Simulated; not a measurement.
# Timings for C2H5Cl3NNb: PBE, MP2 and more

C2H5Cl3NNb has 12 atoms, and is taken here as neutral and with spin multiplicity 3, which need not be its ground state. A run at the MP2/def2-TZVP level (274 basis functions) finished in 12 s, on 4 threads of an Arm Neoverse V2, building on an earlier run. Every run below took under five minutes.

Neighbour distances include: Nb–Cl 2.32 to 2.33 Å, Nb–N 1.92 Å, C–N 1.40 Å, C–C 1.55 Å. Single points, computed with an electronic-structure code. Settings: unrestricted; no search from other starts. Each run used 4 threads of an Arm Neoverse V2.

| Method | Basis | Energy (hartree) | Correlation energy (hartree) | Wall time | Notes |
| --- | --- | --- | --- | --- | --- |
| PBE-D4 | def2-TZVP (274 functions) | −1571.09922 | – | 17 s | core potential; started from an earlier run |
| revPBE-D4 | def2-TZVP (274 functions) | −1571.59018 | – | 16 s | core potential; started from an earlier run |
| r²SCAN-D4 | def2-TZVP (274 functions) | −1571.66965 | – | 36 s | core potential; started from an earlier run |
| HF | STO-3G (74 functions) | −5211.50234 | – | 1.4 s |  |
| PBE0-D4 | def2-TZVP (274 functions) | −1571.17908 | – | 30 s | core potential; started from an earlier run |
| ωB97M-V | def2-TZVP (274 functions) | −1571.56560 | – | 93 s | core potential; started from an earlier run |
| MP2 | def2-TZVP (274 functions) | −1569.64961 | −1.42033 | 12 s | 18 frozen orbitals; core potential; started from an earlier run |

No ratio to PBE-D4/def2-TZVP is drawn for the higher levels, because of a start from an earlier run.

The MP2/def2-TZVP run was launched with `dft run in.yaml --threads 4 --pin off --events-out ev --progress --plain --max-ram 8704MiB`.

Times are wall-clock times, each measured once on a host shared with other jobs, which makes it rough. The times of the program are those of a development build of December 2026. Results belong to these settings; their convergence is not shown here.
